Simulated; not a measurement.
# The cost of calculations on CBInO

CBInO has 4 atoms, and is taken here as neutral and with spin multiplicity 1. A run at the r²SCAN-D4/def2-SVP level (68 basis functions) needed 2.7 s, on 1 thread of an Arm Neoverse N1. Every run below took under ten seconds.

Neighbour distances include: In–C 2.42 Å, In–B 2.28 Å, C–O 1.30 Å, B–O 1.40 Å. Single points, computed with an electronic-structure code. Hardware for each run: 1 thread of an Arm Neoverse N1.

| Method | Basis | Energy (hartree) | Wall time | Notes |
| --- | --- | --- | --- | --- |
| r²SCAN-D4 | def2-SVP (68 functions) | −328.03642 | 2.7 s | no search from other starts; core potential |
| HF | STO-3G (42 functions) | −5818.26754 | 1.2 s |  |

No ratio is drawn from the two times, since the runs differ in settings.

The r²SCAN-D4/def2-SVP run was launched with `dft run input.yaml --threads 1 --pin off --max-ram 2610MiB --events-out events.jsonl --progress --plain --runs-dir runs`.

Times are wall-clock times, each measured once on a shared host, where other jobs can slow it. The program was a development build of December 2026, and later builds may differ in speed. Unless noted, its times include a search for a lower state from other starts. Results belong to these settings; their convergence is not shown here.
